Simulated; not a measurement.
# SiNH4F: results and run times by method

SiNH4F has 7 atoms, and is taken here as neutral and with spin multiplicity 1. A run at the r²SCAN-D4/def2-SVP level (66 basis functions) took 0.95 s, on 2 threads of an Arm Neoverse V1. Every run below took under ten seconds.

Neighbour distances: Si–F 1.61 Å, Si–N 1.60 Å, Si–H 1.43 Å, N–H 1.01 Å. No bond of normal length joins SiNH2F, H and H, which come within 0.78 Å. Single points, computed with an electronic-structure code. Each run used 2 threads of an Arm Neoverse V1.
- r²SCAN-D4 (def2-SVP, 66 functions; no search from other starts): 0.95 s; energy −446.16122 hartree
- HF (STO-3G, 23 functions): 0.08 s; energy −439.56623 hartree

No cost ratio is given, since the runs differ in settings.

The r²SCAN-D4/def2-SVP run was launched with `dft run input.yaml --threads 2 --pin off --max-ram 4350MiB --events-out events.jsonl --progress --plain --runs-dir runs`.

Times are wall-clock times, each measured once on a shared host, where other jobs can slow it. The program was a development build of December 2026, and later builds may differ in speed. Unless noted, its times include a search for a lower state from other starts. Results belong to these settings; their convergence is not shown here.
